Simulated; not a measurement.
# Timings for C6H5NO2: HF and r²SCAN

C6H5NO2 (SMILES O=Cc1cc[n+]([O-])cc1) has 14 atoms, and is taken here as neutral and with spin multiplicity 1. A run at the r²SCAN-D4/def2-SVP level (151 basis functions) needed 2.1 s, on 4 threads of an Arm Neoverse V2. Every run below took under ten seconds.

Neighbour distances include: N–O 1.25 Å, C–O 1.20 Å, C–N 1.36 Å, C–C 1.37 to 1.46 Å. Single points, computed with an electronic-structure code. Hardware for each run: 4 threads of an Arm Neoverse V2.

| Method | Basis | Energy (hartree) | Wall time | Notes |
| --- | --- | --- | --- | --- |
| r²SCAN-D4 | def2-SVP (151 functions) | −436.22131 | 2.1 s | no search from other starts |
| HF | STO-3G (50 functions) | −428.60138 | 0.22 s |  |

No ratio is drawn from the two times, since the runs differ in settings.

The r²SCAN-D4/def2-SVP run was launched with `dft run input.yaml --threads 4 --pin off --max-ram 7830MiB --events-out events.jsonl --progress --plain --runs-dir runs`.

Times are wall-clock times, each measured once on a host shared with other jobs, which makes it rough. The program was a development build of December 2026, and later builds may differ in speed. Unless noted, its times include a search for a lower state from other starts. The results hold for the settings shown, and need not be converged.
